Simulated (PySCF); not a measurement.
# What TPSS and B3LYP cost for C3H8N2

C3H8N2 (SMILES C1CNNC1) has 13 atoms, and is taken here as neutral and with spin multiplicity 1. A run at the B3LYP-D3(BJ)/def2-TZVP level (203 basis functions) needed 10 s in PySCF, on 1 thread of an Intel Xeon 6975P-C (Granite Rapids). Every run below took under a minute.

Neighbour distances include: N–N 1.45 Å, C–N 1.47 Å, C–C 1.55 to 1.56 Å, N–H 1.02 to 1.03 Å. Single points, computed with PySCF 2.14.0 (with in-house routines). Settings: density fitting. Each one ran with 1 thread of an Intel Xeon 6975P-C (Granite Rapids).

| Method | Basis | Energy (hartree) | HOMO–LUMO gap (eV) | Dipole (D) | Wall time | Notes |
| --- | --- | --- | --- | --- | --- | --- |
| TPSS-D3(BJ) | def2-SVP (110 functions) | −228.47824 | 5.92 | 2.68 | 10 s | continuum solvent, water |
| B3LYP-D3(BJ) | def2-TZVP (203 functions) | −228.70116 | 6.91 | 2.69 | 10 s | continuum solvent, chloroform |

No cost ratio is given, since the runs differ in settings.

Each time is the wall time of a single run on a host shared with other jobs, which makes it rough. The results hold for the settings shown, and need not be converged.
